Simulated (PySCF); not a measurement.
# Timings for GeNH4Br: PBE, B3LYP and more

GeNH4Br (SMILES [NH2][GeH2][Br]) has 7 atoms, and is taken here as neutral and with spin multiplicity 1. An NMR calculation at the B3LYP/pcSseg-2 level (218 basis functions) finished in 22 s in PySCF, on 1 thread of an Arm Neoverse V1. Every run below took under a minute.

Neighbour distances: Ge–Br 2.33 Å, Ge–N 1.82 Å, Ge–H 1.53 Å, N–H 1.02 Å. NMR calculations, run with PySCF 2.14.0 (with in-house routines). Settings: pcSseg-2 (218 functions); density fitting. Hardware for each run: 1 thread of an Arm Neoverse V1.

| Method | Mean H shielding (ppm) | HOMO–LUMO gap (eV) | Wall time |
| --- | --- | --- | --- |
| KT2 | 27.74 | 5.35 | 28 s |
| PBE | 27.72 | 5.32 | 28 s |
| B3LYP | 28.06 | 7.01 | 22 s |
| LC-ωPBE | 28.19 | 12.46 | 38 s |
| PBE0 | 27.96 | 7.57 | 22 s |

On like hardware and at like settings, B3LYP took about 0.80 times as long as PBE. A ratio under one can come from fewer iterations or a quieter host. No ratio to PBE is drawn for LC-ωPBE or PBE0, because of possibly different loads on the hosts.

Each time is the wall time of a single run on a shared host, where other jobs can slow it. The results hold for the settings shown, and need not be converged.
